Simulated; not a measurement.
# Timings for C2H7ClF2MoO3: LDA, CCSD(T) and more

C2H7ClF2MoO3 (SMILES C[O][Mo]([OH])([F])([F])([Cl])[O]C) has 16 atoms, and is taken here as neutral and with spin multiplicity 1. A run at the CCSD(T)/def2-TZVPP level (413 basis functions) took 46 s, on one NVIDIA H100 GPU and 4 threads of an AMD EPYC 7R13 (Zen 3).

Neighbour distances include: Mo–Cl 2.34 Å, Mo–F 1.87 Å, Mo–O 1.81 to 1.89 Å, C–O 1.39 to 1.40 Å. Single points, computed with an electronic-structure code. Settings: core potential. Hardware for each run: one NVIDIA H100 GPU and 4 threads of an AMD EPYC 7R13 (Zen 3).

| Method | Basis | Energy (hartree) | Correlation energy (hartree) | HOMO–LUMO gap (eV) | Dipole (D) | Wall time | Notes |
| --- | --- | --- | --- | --- | --- | --- | --- |
| LDA | def2-TZVPP (413 functions) | −1029.45663 | – | 2.88 | – | 2.3 s |  |
| revPBE-D4 | def2-TZVPP (413 functions) | −1034.49832 | – | 2.86 | – | 3.2 s |  |
| B97M-V | def2-TZVPP (413 functions) | −1034.39399 | – | 3.19 | – | 3.6 s |  |
| r²SCAN-D4 | def2-TZVPP (413 functions) | −1034.43211 | – | 3.12 | 4.15 | 2.9 s | also forces |
| HSE06-D4 | def2-TZVPP (413 functions) | −1033.90737 | – | 4.04 | – | 2.5 s |  |
| PBE0-D4 | def2-TZVPP (413 functions) | −1033.93879 | – | 4.81 | – | 2.3 s |  |
| r²SCAN0-D4 | def2-TZVPP (413 functions) | −1034.26045 | – | 5.00 | – | 2.7 s |  |
| B2PLYP | def2-TZVPP (413 functions) | −1034.09314 | – | – | – | 4.2 s | 12 frozen orbitals |
| MP2 | def2-QZVPP (760 functions) | −1033.25447 | −2.59387 | – | – | 4.9 s | 12 frozen orbitals |
| RPA@PBE | def2-TZVPP (413 functions) | −1034.04559 | −3.59198 | – | – | 7.0 s | 12 frozen orbitals |
| CCSD(T) | def2-TZVPP (413 functions) | −1033.10019 | −2.48240 | – | – | 46 s | 12 frozen orbitals |

No ratio to LDA/def2-TZVPP is drawn for the higher levels, because of different settings or a GPU on a shared host.

The CCSD(T)/def2-TZVPP run was launched with `dft run in.yaml --threads 4 --pin off --events-out ev --progress --plain --max-ram 41984MiB --backend cuda --devices 0, --max-vram 37GiB`.

Times are wall-clock times, each measured once on a shared host, where other jobs can slow it. Other jobs may have used the GPU too. The program was a development build of December 2026, and later builds may differ in speed. Unless noted, its times include a search for a lower state from other starts. Results belong to these settings; their convergence is not shown here.
